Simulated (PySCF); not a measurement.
# How long does B97-2 take for C5H8N2OSi2?

C5H8N2OSi2 (SMILES N#CC1CC(C#N)[SiH2]O[SiH2]1) has 18 atoms, and is taken here as neutral and with spin multiplicity 1. An NMR calculation at the B97-2/6-31G* level (164 basis functions) finished in 50 s in PySCF, on 1 thread of an Intel Xeon at 2.7 GHz. Every run below took under five minutes.

Neighbour distances include: Si–O 1.65 Å, Si–C 1.95 Å, C–N 1.15 Å, C–C 1.46 to 1.56 Å. NMR calculations, run with PySCF 2.14.0 (with in-house routines). Settings: density fitting. Each run used 1 thread of an Intel Xeon at 2.7 GHz.

| Method | Basis | Mean C shielding (ppm) | Mean H shielding (ppm) | HOMO–LUMO gap (eV) | Wall time |
| --- | --- | --- | --- | --- | --- |
| KT2 | cc-pVDZ (188 functions) | 141.6 | 27.73 | 5.42 | 93 s |
| B97-2 | 6-31G* (164 functions) | 140.4 | 28.67 | 7.54 | 50 s |

No cost ratio is given, since the runs differ in settings.

Times are wall-clock times, each measured once on a shared host, where other jobs can slow it. The results hold for the settings shown, and need not be converged.
